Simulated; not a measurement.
# The cost of calculations on Si2NH9O

Si2NH9O has 13 atoms, and is taken here as neutral and with spin multiplicity 1. A run at the CCSD(T)/def2-TZVPP level (272 basis functions) finished in 64 s, on 8 threads of an Intel Xeon Platinum 8375C (Ice Lake). Every run below took under five minutes.

Neighbour distances include: Si–O 1.63 to 1.64 Å, Si–N 1.70 Å, Si–H 1.48 to 1.49 Å, N–H 1.01 Å. No bond of normal length joins Si2NH7O and H2, which come within 2.74 Å. The geometry need not be a minimum. Single points, computed with an electronic-structure code. Each one ran with 8 threads of an Intel Xeon Platinum 8375C (Ice Lake).

| Method | Basis | Energy (hartree) | Correlation energy (hartree) | HOMO–LUMO gap (eV) | Wall time | Notes |
| --- | --- | --- | --- | --- | --- | --- |
| LDA | def2-TZVPP (272 functions) | −711.13945 | – | – | 0.85 s |  |
| PBE-D4 | def2-TZVPP (272 functions) | −714.07333 | – | – | 1.3 s |  |
| B97M-V | def2-TZVPP (272 functions) | −714.35768 | – | – | 4.2 s |  |
| r²SCAN-D4 | def2-TZVPP (272 functions) | −714.41554 | – | – | 1.9 s |  |
| HF | STO-3G (37 functions) | −704.02616 | – | – | 0.10 s |  |
| B3LYP-D4 | def2-TZVPP (272 functions) | −714.61069 | – | – | 1.6 s |  |
| PBE0-D4 | def2-TZVPP (272 functions) | −714.14393 | – | 8.12 | 1.8 s |  |
| ωB97M-V | def2-TZVPP (272 functions) | −714.42985 | – | – | 4.7 s |  |
| PBE-QIDH | def2-TZVPP (272 functions) | −713.95879 | – | – | 2.9 s | 12 frozen orbitals |
| MP2 | def2-QZVPP (524 functions) | −713.41620 | −0.78941 | – | 12 s | 12 frozen orbitals |
| RPA@PBE | def2-TZVPP (272 functions) | −713.81515 | −1.27348 | – | 2.8 s | 12 frozen orbitals |
| CCSD(T) | def2-TZVPP (272 functions) | −713.41149 | −0.81143 | – | 64 s | 12 frozen orbitals |

At the same numerical settings on the same kind of machine, PBE-QIDH/def2-TZVPP took about 2.2 times as long as PBE-D4/def2-TZVPP, RPA@PBE/def2-TZVPP about 2.2 times and CCSD(T)/def2-TZVPP about 49 times. No ratio to PBE-D4/def2-TZVPP is drawn for MP2/def2-QZVPP, since the runs differ in settings.

The CCSD(T)/def2-TZVPP run was launched with `dft run in.yaml --threads 8 --pin off --events-out ev --progress --plain --max-ram 19148MiB`.

Each time is the wall time of a single run on a host shared with other jobs, which makes it rough. The program was a development build of December 2026, and later builds may differ in speed. Unless noted, its times include a search for a lower state from other starts. The results hold for the settings shown, and need not be converged.
